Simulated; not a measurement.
# What PBE and r²SCAN cost for Li2PdGa

The system is a crystal of composition Li2PdGa. A relaxation of cell and atoms at the r²SCAN level (4 atoms, 14×14×14 k mesh) needed 1.9 min, on 1 thread of an Arm Neoverse V1. Every run below took under five minutes.

Starting cell: 4 atoms, space group F-43m, edges of 4.264 Å, angles of 60°, 13.71 Å³ per atom. Relaxations of cell and atoms, computed with an electronic-structure code. Settings: a 14×14×14 k mesh; no spin polarisation.

| Method | Basis | Relaxed volume (Å³/atom) | Gap (eV) | Wall time | Hardware |
| --- | --- | --- | --- | --- | --- |
| PBE | PAW, 420 eV | 14.18 | none | 43 s | 1 thread, Arm Neoverse V2 |
| r²SCAN | PAW, 500 eV | 13.82 | none | 1.9 min | 1 thread, Arm Neoverse V1 |

No ratio is drawn from the two times, since the runs differ in hardware and settings.

The r²SCAN run was launched with `dft run input.yaml --threads 1 --pin off --max-ram 2560MiB --backend cpu --events-out ev --progress --plain --runs-dir out`.

Each time is the wall time of a single run on a shared host, where other jobs can slow it. The program was a development build of December 2026, and later builds may differ in speed. The results hold for the settings shown, and need not be converged.
